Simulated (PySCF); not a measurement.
# The cost of calculations on C8H11N

C8H11N (SMILES CNCc1ccccc1) has 20 atoms, and is taken here as neutral and with spin multiplicity 1. An NMR calculation at the PBE0/pcSseg-1 level (208 basis functions) finished in 44 s in PySCF, on 1 thread of an Arm Neoverse V1. Every run below took under a minute.

Neighbour distances: C–N 1.45 Å, C–C 1.38 to 1.50 Å, N–H 1.02 Å, C–H 1.08 to 1.11 Å. NMR calculation, run with PySCF 2.14.0 (with in-house routines). Settings: pcSseg-1 (208 functions); density fitting; continuum solvent, chloroform. PBE0 took 44 s on 1 thread of an Arm Neoverse V1. Result: mean C shielding 72.4 ppm, mean H shielding 26.63 ppm, HOMO–LUMO gap 6.28 eV.

Another geometry was used too. Neighbour distances: C–N 1.44 to 1.45 Å, C–C 1.39 to 1.51 Å, N–H 1.02 Å, C–H 1.09 to 1.11 Å. NMR calculation with field gradients, run with PySCF 2.14.0 (with in-house routines). Settings: pcSseg-1 (208 functions); density fitting; continuum solvent, chloroform. WP04 took 34 s on 1 thread of an Arm Neoverse V1. Result: mean C shielding 58.9 ppm, mean H shielding 27.06 ppm, HOMO–LUMO gap 5.19 eV.

Times are wall-clock times, each measured once on a shared host, where other jobs can slow it. Results belong to these settings; their convergence is not shown here.
